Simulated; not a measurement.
# Timings for Si17N23S: PBEsol and HSE06

The system is a supercell of composition Si17N23S with a charge of −2 per cell. A run at the HSE06 level (41 atoms, 1×1×1 shifted k mesh) finished in 59 s, on one NVIDIA H100 GPU and 2 threads of an AMD EPYC 7R13 (Zen 3). Every run below took under five minutes.

Cell: 41 atoms, edges of 7.625, 7.625 and 8.731 Å, angles of 90°, 90° and 120°, 10.72 Å³ per atom. Single point with forces, populations, fields on a grid and analysis of states, computed with an electronic-structure code. Settings: plane waves to 420 eV with PAW; a 1×1×1 shifted k mesh; spin-polarised; symmetry off. HSE06 took 59 s on one NVIDIA H100 GPU and 2 threads of an AMD EPYC 7R13 (Zen 3). Result: gap 1.11 eV, largest force 1.203 eV/Å, net moment 1.00 μB.

At one k point in this cell, the results of HSE06 may be off. The forces show that the atoms are well away from equilibrium.

Starting cell: 41 atoms, edges of 7.625, 7.625 and 8.731 Å, angles of 90°, 90° and 120°, 10.72 Å³ per atom. Its atoms' positions may differ from those above. Relaxation of the atoms, computed with an electronic-structure code. Further output: populations. Settings: plane waves to 420 eV with PAW; a 1×1×1 shifted k mesh; spin-polarised; symmetry off. PBEsol took 52 s on one NVIDIA H100 GPU and 2 threads of an AMD EPYC 7R13 (Zen 3). Result: gap 0.40 eV, net moment 1.00 μB.

The HSE06 run was launched with `dft run in.yaml --threads 2 --pin off --max-ram 30400MiB --runs-dir r --events-out ev --progress --plain --backend cuda --devices 0, --max-vram 18GiB`.

Times are wall-clock times, each measured once on a host shared with other jobs, which makes it rough. Other jobs may have used the GPU too. The times of the program are those of a development build of December 2026. With spin, its times can include a search for a lower state. Gaps lie between the cell's highest filled and lowest empty level on the k mesh. The 1×1×1 mesh is coarse, and a denser one would cost more. The results hold for the settings shown, and need not be converged.
